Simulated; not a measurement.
# What r²SCAN and HSE06 cost for Ga16Sb8As8

The system is an interface cell of composition Ga16Sb8As8. A run at the HSE06 level (32 atoms, 4×4×1 k mesh) took 2.1 min, on one NVIDIA H100 GPU and 4 threads of an AMD EPYC 7R13 (Zen 3). Every run below took under five minutes.

Cell: 32 atoms, edges of 4.323, 4.323 and 45.242 Å, angles of 90°. Single points with forces, populations and analysis of states, run with an electronic-structure code. Settings: a 4×4×1 k mesh; no spin polarisation. Each one ran with one NVIDIA H100 GPU and 4 threads of an AMD EPYC 7R13 (Zen 3).
- r²SCAN (plane waves to 500 eV with PAW; also fields on a grid): 16 s; gap 0.13 eV, largest force 0.013 eV/Å
- HSE06 (plane waves to 420 eV with PAW): 2.1 min; gap 0.43 eV, largest force 0.032 eV/Å

No ratio is drawn from the two times, since the runs differ in settings.

The HSE06 run was launched with `dft run in.yaml --threads 4 --pin off --max-ram 42750MiB --runs-dir r --events-out ev --progress --plain --backend cuda --devices 0, --max-vram 37GiB`.

Times are wall-clock times, each measured once on a shared host, where other jobs can slow it. Other jobs may have used the GPU too. The times of the program are those of a development build of December 2026. Gaps lie between the cell's highest filled and lowest empty level on the k mesh. The results hold for the settings shown, and need not be converged.
